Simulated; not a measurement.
# Timings for CH4O2Sn: LDA, CCSD(T) and more

CH4O2Sn (SMILES O=C[O][SnH3]) has 8 atoms, and is taken here as neutral and with spin multiplicity 1. A run at the CCSD(T)/def2-TZVPP level (199 basis functions) needed 2.8 min, on 2 threads of an Arm Neoverse V1. Every run below took under five minutes.

Neighbour distances: Sn–O 2.06 Å, C–O 1.21 to 1.30 Å, Sn–H 1.69 to 1.71 Å, C–H 1.10 Å. Single points, run with an electronic-structure code. Settings: core potential. Each one ran with 2 threads of an Arm Neoverse V1.

| Method | Basis | Energy (hartree) | Correlation energy (hartree) | HOMO–LUMO gap (eV) | Dipole (D) | Wall time | Notes |
| --- | --- | --- | --- | --- | --- | --- | --- |
| LDA | def2-TZVPP (199 functions) | −403.56597 | – | 5.24 | – | 2.2 s |  |
| BLYP-D4 | def2-TZVPP (199 functions) | −405.26846 | – | 5.28 | – | 3.0 s |  |
| B97M-V | def2-TZVPP (199 functions) | −405.31116 | – | 5.92 | – | 15 s |  |
| r²SCAN-D4 | def2-TZVPP (199 functions) | −405.33507 | – | 5.98 | 1.49 | 7.0 s | also forces |
| HSE06-D4 | def2-TZVPP (199 functions) | −405.13704 | – | 6.92 | – | 3.9 s |  |
| PBE0-D4 | def2-TZVPP (199 functions) | −405.14811 | – | 7.68 | – | 3.9 s |  |
| r²SCAN0-D4 | def2-TZVPP (199 functions) | −405.27433 | – | 8.16 | – | 7.0 s |  |
| PBE-QIDH | def2-TZVPP (199 functions) | −404.91986 | – | – | – | 7.5 s | 7 frozen orbitals |
| MP2 | def2-QZVPP (373 functions) | −404.59087 | −1.21593 | – | – | 22 s | 7 frozen orbitals |
| RPA@PBE | def2-TZVPP (199 functions) | −404.75366 | −1.45777 | – | – | 9.5 s | 7 frozen orbitals |
| CCSD(T) | def2-TZVPP (199 functions) | −404.36611 | −1.00219 | – | – | 2.8 min | 7 frozen orbitals |

With matching settings and hardware, PBE-QIDH/def2-TZVPP took about 3.4 times as long as LDA/def2-TZVPP, RPA@PBE/def2-TZVPP about 4.3 times and CCSD(T)/def2-TZVPP about 75 times. No ratio to LDA/def2-TZVPP is drawn for r²SCAN-D4/def2-TZVPP or MP2/def2-QZVPP, since the runs differ in settings.

The CCSD(T)/def2-TZVPP run was launched with `dft run in.yaml --threads 2 --pin off --events-out ev --progress --plain --max-ram 4352MiB`.

Each time is the wall time of a single run on a host shared with other jobs, which makes it rough. The times of the program are those of a development build of December 2026. Unless noted, its times include a search for a lower state from other starts. Results belong to these settings; their convergence is not shown here.
